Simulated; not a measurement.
# What LDA and ωB97 cost for C3H7FMgO

C3H7FMgO has 13 atoms, and is taken here with a charge of +1 and with spin multiplicity 2. A run at the ωB97/6-31G* level (102 basis functions) took 50 s, on 4 threads of an Arm Neoverse V1. Every run below took under a minute.

Neighbour distances include: Mg–F 1.75 Å, Mg–O 1.75 Å, C–O 1.38 Å, C–C 1.52 Å. Single points with forces, run with an electronic-structure code. Settings: unrestricted. Hardware for each run: 4 threads of an Arm Neoverse V1.
- LDA (pcseg-2, 267 functions): 17 s; energy −490.32122 hartree
- ωB97 (6-31G*, 102 functions): 50 s; energy −493.36390 hartree

No ratio is drawn from the two times, since the runs differ in settings.

The ωB97/6-31G* run was launched with `dft run in.yaml --threads 4 --pin off --events-out ev --progress --plain --max-ram 11315MiB`.

Times are wall-clock times, each measured once on a shared host, where other jobs can slow it. The times of the program are those of a development build of December 2026. Unless noted, its times include a search for a lower state from other starts. The results hold for the settings shown, and need not be converged.
